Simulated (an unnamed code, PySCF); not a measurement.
The cost of calculations on C3H3ClN2

C3H3ClN2 (SMILES Clc1c[nH]cn1) has 9 atoms, and is taken here as neutral and with spin multiplicity 1. A run at the MP2/def2-TZVPP level (239 basis functions) needed 15 s in the unnamed code, on 2 threads of an Intel Xeon at 2.5 GHz (Skylake/Cascade Lake).

Neighbour distances include: C–Cl 1.71 Å, C–N 1.31 to 1.37 Å, C–C 1.38 Å, N–H 1.01 Å. NMR calculations, computed with PySCF 2.14.0 (with in-house routines). Settings: density fitting. Each one ran with 1 thread of an Arm Neoverse V2.

Method  Basis                     Mean C shielding (ppm)  Mean H shielding (ppm)  HOMO–LUMO gap (eV)  Notes
PBE     pcSseg-2 (265 functions)  48.0                    23.73                   4.84
PBE0    pcSseg-1 (124 functions)  54.3                    23.93                   7.02                also field gradients

Another geometry was used too. Neighbour distances include: C–Cl 1.72 Å, C–N 1.32 to 1.38 Å, C–C 1.38 Å, N–H 1.01 Å. Single points, run with the unnamed code. Each run used 2 threads of an Intel Xeon at 2.5 GHz (Skylake/Cascade Lake).

Method   Basis                       Energy (hartree)  Correlation energy (hartree)  Wall time  Notes
MP2      def2-TZVPP (239 functions)  −684.89010        −1.06330                      15 s       10 frozen orbitals
CCSD(T)  def2-SVP (103 functions)    −684.32785        −0.91398                      16 s       10 frozen orbitals

No cost ratio is given, since the runs differ in settings.

Another geometry was used too. Neighbour distances include: C–Cl 1.70 Å, C–N 1.30 to 1.37 Å, C–C 1.37 Å, N–H 1.01 Å. Single point, run with the unnamed code. Settings: def2-SVP (103 functions); no search from other starts. r²SCAN-D4 took 3.9 s on 2 threads of an Intel Xeon at 2.5 GHz (Skylake/Cascade Lake). Result: energy −685.35477 hartree, HOMO–LUMO gap 5.38 eV.

The MP2/def2-TZVPP run was launched with:
    dft run input.yaml --threads 2 --pin off --max-ram 5220MiB --events-out events.jsonl --progress --plain --runs-dir runs

Each time is the wall time of a single run on a shared host, where other jobs can slow it. The times of the unnamed code are those of a development build of December 2026. Unless noted, its times include a search for a lower state from other starts. The results hold for the settings shown, and need not be converged.
